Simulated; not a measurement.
# What BHLYP and revPBE0 cost for SiAsNH4O2

SiAsNH4O2 has 9 atoms, and is taken here with a charge of −1 and with spin multiplicity 2. A run at the revPBE0-D3(BJ)/x2c-TZVPPall level (239 basis functions) took 13 s, on 4 threads of an Arm Neoverse V2. Every run below took under a minute.

Neighbour distances include: Si–As 2.31 Å, As–O 1.83 Å, As–N 1.89 Å, Si–O 1.63 Å. Single point with forces, run with an electronic-structure code. Settings: def2-mTZVP (137 functions); restricted open-shell; no search from other starts. BHLYP took 3.4 s on 4 threads of an Arm Neoverse V2. Result: energy −2732.93144 hartree.

Another geometry was used too. Neighbour distances include: Si–As 2.26 Å, As–O 1.92 Å, As–N 1.85 Å, Si–O 1.62 Å. The geometry need not be a minimum. Single point, run with an electronic-structure code. Settings: x2c-TZVPPall (239 functions); unrestricted; density fitting. revPBE0-D3(BJ) took 13 s on 4 threads of an Arm Neoverse V2. Result: energy −2758.43213 hartree.

The revPBE0-D3(BJ)/x2c-TZVPPall run was launched with `dft run in.yaml --threads 4 --pin off --events-out ev --progress --plain --max-ram 10444MiB`.

Times are wall-clock times, each measured once on a shared host, where other jobs can slow it. The program was a development build of December 2026, and later builds may differ in speed. Unless noted, its times include a search for a lower state from other starts. The results hold for the settings shown, and need not be converged.
